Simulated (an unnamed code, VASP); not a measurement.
# What PBE and HSE06 cost for ZrSn3O8

The system is a crystal of composition ZrSn3O8. A run at the HSE06 level (12 atoms, 4×4×2 k mesh) needed 71 s in the unnamed code, on one NVIDIA H100 GPU and 2 threads of an AMD EPYC 7R13 (Zen 3).

Cell: 12 atoms, space group Cmmm, edges of 4.791, 4.791 and 6.435 Å, angles of 90°, 90° and 90.3°, 12.31 Å³ per atom. Single points with forces, stress and bands on a path, computed with the unnamed code. Settings: no spin polarisation. Hardware for each run: one NVIDIA H100 GPU and 2 threads of an AMD EPYC 7R13 (Zen 3).
- PBE (plane waves to 420 eV with PAW; 6×6×4 mesh; also fields on a grid): 7.7 s; gap 2.09 eV, pressure 6.5 GPa, largest force 0.260 eV/Å
- r²SCAN (plane waves to 500 eV with PAW; 6×6×4 mesh): 8.3 s; gap 2.73 eV, pressure 0.0 GPa, largest force 0.001 eV/Å
- HSE06 (plane waves to 420 eV with PAW; 4×4×2 mesh; also fields on a grid): 71 s; gap 3.78 eV, pressure −1.6 GPa, largest force 0.080 eV/Å
- PBE0 (plane waves to 420 eV with PAW; 4×4×2 mesh): 59 s; gap 4.51 eV, pressure −1.7 GPa, largest force 0.073 eV/Å

No ratio to PBE is drawn for r²SCAN, HSE06 or PBE0, since the runs differ in settings.

Starting cell: 12 atoms, space group Cmmm, edges of 6.328, 6.328 and 3.580 Å, angles of 90°, 90° and 108.6°, 11.32 Å³ per atom. Relaxations of cell and atoms, run with VASP 6.6.1. Settings: a 4×4×6 k mesh; no spin polarisation.
- PBEsol (plane waves to 600 eV with PAW (O, Sn_d, Zr_sv)): relaxed volume 10.97 Å³/atom, gap 0.92 eV
- r²SCAN (plane waves to 660 eV with PAW (O, Sn_d, Zr_sv)): relaxed volume 10.95 Å³/atom, gap 1.55 eV

r²SCAN includes a first relaxation with PBE.

Each step of the r²SCAN (VASP) run was launched with `mpirun -np 1 vasp_std > vasp.out`.

Each time is the wall time of a single run on a host shared with other jobs, which makes it rough. Other jobs may have used the GPU too. The times of the unnamed code are those of a development build of December 2026. Gaps are read on the k mesh, which can miss the band edges. The results hold for the settings shown, and need not be converged.
